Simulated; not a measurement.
# C4H14CuO2S2: results and run times by method

C4H14CuO2S2 has 23 atoms, and is taken here as neutral and with spin multiplicity 2. A run at the CCSD(T)/def2-SVP level (221 basis functions) took 27 s, on one NVIDIA H100 GPU and 2 threads of an AMD EPYC 7R13 (Zen 3), building on an earlier run. Every run below took under a minute.

Neighbour distances include: Cu–S 2.50 Å, Cu–O 1.87 Å, C–S 1.82 Å, O–H 0.97 Å. Single points, computed with an electronic-structure code. Settings: unrestricted; no search from other starts. Each one ran with one NVIDIA H100 GPU and 2 threads of an AMD EPYC 7R13 (Zen 3).

| Method | Basis | Energy (hartree) | Correlation energy (hartree) | Dipole (D) | Wall time | Notes |
| --- | --- | --- | --- | --- | --- | --- |
| BLYP-D4 | def2-TZVP (389 functions) | −2748.40457 | – | – | 10 s | started from an earlier run |
| PBE-D4 | def2-TZVP (389 functions) | −2747.44491 | – | – | 6.0 s | started from an earlier run |
| r²SCAN-D4 | def2-TZVP (389 functions) | −2748.16573 | – | – | 6.0 s | started from an earlier run |
| HF | STO-3G (80 functions) | −2712.27579 | – | – | 3.6 s |  |
| PBE0-D4 | def2-TZVP (389 functions) | −2747.52054 | – | 0.46 | 9.0 s | started from an earlier run; also forces |
| MP2 | def2-TZVP (389 functions) | −2745.43321 | −1.91073 | – | 6.5 s | 25 frozen orbitals; started from an earlier run |
| RPA@PBE | def2-TZVP (389 functions) | −2746.41636 | −3.11216 | – | 8.5 s | 25 frozen orbitals; started from an earlier run |
| CCSD(T) | def2-SVP (221 functions) | −2744.30479 | −1.65136 | – | 27 s | 25 frozen orbitals; started from an earlier run |

No ratio to PBE-D4/def2-TZVP is drawn for the higher levels, because of different settings or a start from an earlier run. ⟨S²⟩ of the unrestricted determinant reaches 1.80, against 0.75 for a pure spin state.

The CCSD(T)/def2-SVP run was launched with `dft run in.yaml --threads 2 --pin off --events-out ev --progress --plain --max-ram 32768MiB --backend cuda --devices 0, --max-vram 18GiB`.

Each time is the wall time of a single run on a host shared with other jobs, which makes it rough. Other jobs may have used the GPU too. The times of the program are those of a development build of December 2026. The results hold for the settings shown, and need not be converged.
